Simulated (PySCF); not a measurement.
# Hf4: results and run times by method

Hf4 has 4 atoms, and is taken here with a charge of −1 and with spin multiplicity 4, which need not be its ground state. A run at the PBE0 level (128 basis functions) took 8.2 s in PySCF, on 4 threads of an Intel Xeon 6975P-C (Granite Rapids), building on an earlier run.

Neighbour distances: Hf–Hf 2.72 to 2.75 Å. Single points with forces, run with PySCF 2.14.0. Settings: Hf def2-SVP with ECP60 (128 functions); unrestricted; density fitting; started from an earlier run. Hardware for each run: 4 threads of an Intel Xeon 6975P-C (Granite Rapids).

| Method | Energy (hartree) | Wall time |
| --- | --- | --- |
| HF | −189.44629 | 37 s |
| CAM-B3LYP | −191.46719 | 12 s |
| PBE0 | −191.68598 | 8.2 s |
| ωB97X | −191.66572 | 11 s |

No ratio to HF is drawn for CAM-B3LYP, PBE0 or ωB97X, because of a start from an earlier run. The highest filled level lies above zero in at least one run, where the extra charge is then held only by the finite basis. ⟨S²⟩ of the unrestricted determinant reaches 6.40, against 3.75 for a pure spin state.

The PBE0 run was launched with `OMP_NUM_THREADS=4 python run.py`.

Each time is the wall time of a single run on a host shared with other jobs, which makes it rough. The results hold for the settings shown, and need not be converged.
